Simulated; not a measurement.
# CH5ClFNSn at 11 levels of theory: results, times and hardware

CH5ClFNSn (SMILES C[NH][SnH]([F])[Cl]) has 10 atoms, and is taken here as neutral and with spin multiplicity 1. A run at the CCSD(T)/def2-TZVPP level (255 basis functions) needed 3.9 min, on 4 threads of an AMD EPYC 7B13 (Zen 3). Every run below took under five minutes.

Neighbour distances include: Sn–Cl 2.32 Å, Sn–F 1.91 Å, Sn–N 1.99 Å, C–N 1.46 Å. Single points, computed with an electronic-structure code. Settings: core potential. Each run used 4 threads of an AMD EPYC 7B13 (Zen 3).

| Method | Basis | Energy (hartree) | Correlation energy (hartree) | HOMO–LUMO gap (eV) | Dipole (D) | Wall time | Notes |
| --- | --- | --- | --- | --- | --- | --- | --- |
| BLYP-D4 | def2-TZVPP (255 functions) | −870.29106 | – | 3.78 | – | 1.8 s |  |
| revPBE-D4 | def2-TZVPP (255 functions) | −870.29828 | – | 3.91 | – | 1.9 s |  |
| B97M-V | def2-TZVPP (255 functions) | −870.22218 | – | 4.49 | – | 7.5 s |  |
| r²SCAN-D4 | def2-TZVPP (255 functions) | −870.33874 | – | 4.41 | 3.34 | 4.5 s | also forces |
| HSE06-D4 | def2-TZVPP (255 functions) | −870.01406 | – | 5.43 | – | 3.4 s |  |
| PBE0-D4 | def2-TZVPP (255 functions) | −870.03319 | – | 6.21 | – | 3.1 s |  |
| r²SCANh-D4 | def2-TZVPP (255 functions) | −870.31506 | – | 5.27 | – | 4.5 s |  |
| PBE-QIDH | def2-TZVPP (255 functions) | −869.72504 | – | – | – | 6.0 s | 12 frozen orbitals |
| MP2 | def2-QZVPP (473 functions) | −869.14998 | −1.43557 | – | – | 19 s | 12 frozen orbitals |
| RPA@PBE | def2-TZVPP (255 functions) | −869.39160 | −1.77610 | – | – | 5.5 s | 12 frozen orbitals |
| CCSD(T) | def2-TZVPP (255 functions) | −868.91016 | −1.22142 | – | – | 3.9 min | 12 frozen orbitals |

On like hardware and at like settings, PBE-QIDH/def2-TZVPP took about 3.3 times as long as BLYP-D4/def2-TZVPP, RPA@PBE/def2-TZVPP about 3.0 times and CCSD(T)/def2-TZVPP about 130 times. No ratio to BLYP-D4/def2-TZVPP is drawn for r²SCAN-D4/def2-TZVPP or MP2/def2-QZVPP, since the runs differ in settings.

The CCSD(T)/def2-TZVPP run was launched with `dft run in.yaml --threads 4 --pin off --events-out ev --progress --plain --max-ram 10444MiB`.

Each time is the wall time of a single run on a host shared with other jobs, which makes it rough. The times of the program are those of a development build of December 2026. Unless noted, its times include a search for a lower state from other starts. Results belong to these settings; their convergence is not shown here.
